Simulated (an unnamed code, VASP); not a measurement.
InGaAsP at 3 levels of theory: results, times and hardware

The system is an interface cell of composition InGaAsP. A run at the HSE06 level (4 atoms, 4×3×4 k mesh) finished in the unnamed code, on one NVIDIA GB300 GPU and 8 threads of an Arm Neoverse V2.

Cell: 4 atoms, edges of 4.156, 5.878 and 4.013 Å, angles of 90°. Single points with forces, populations and analysis of states, computed with the unnamed code. Settings: a 4×3×4 k mesh; no spin polarisation. Hardware for each run: one NVIDIA GB300 GPU and 8 threads of an Arm Neoverse V2.

Method  Basis        Gap (eV)  Largest force (eV/Å)
r²SCAN  PAW, 500 eV  0.50      0.058
HSE06   PAW, 420 eV  0.88      0.033

The cell is the same as above. Single points with forces and stress, run with VASP 6.6.1. Settings: no spin polarisation.

Method  Basis                            k mesh  Gap (eV)  Largest force (eV/Å)  Wall time  Hardware
PBEsol  PAW (As, Ga_d, In_d, P), 400 eV  6×4×6   0.01      0.018                 61 s       1 MPI rank, AMD EPYC (Zen 5)
r²SCAN  PAW (As, Ga_d, In_d, P), 440 eV  4×3×4   0.49      0.053                 1.8 min    1 MPI rank, AMD EPYC (Zen 5)
HSE06   PAW (As, Ga_d, In_d, P), 400 eV  4×3×4   0.87      0.043                 33 min     1 MPI rank, Intel Xeon

No ratio to PBEsol is drawn for r²SCAN or HSE06, since the runs differ in hardware or settings. The times of r²SCAN and HSE06 include a first step with PBE, which took 24 s and 24 s.

The HSE06 (unnamed code) run was launched with:
    dft run in.yaml --threads 8 --pin off --max-ram 118750MiB --runs-dir r --events-out ev --progress --plain --backend cuda --devices 0,

Each time is the wall time of a single run on a host shared with other jobs, which makes it rough. The unnamed code was a development build of December 2026. Gaps lie between the cell's highest filled and lowest empty level on the k mesh. Results belong to these settings; their convergence is not shown here.
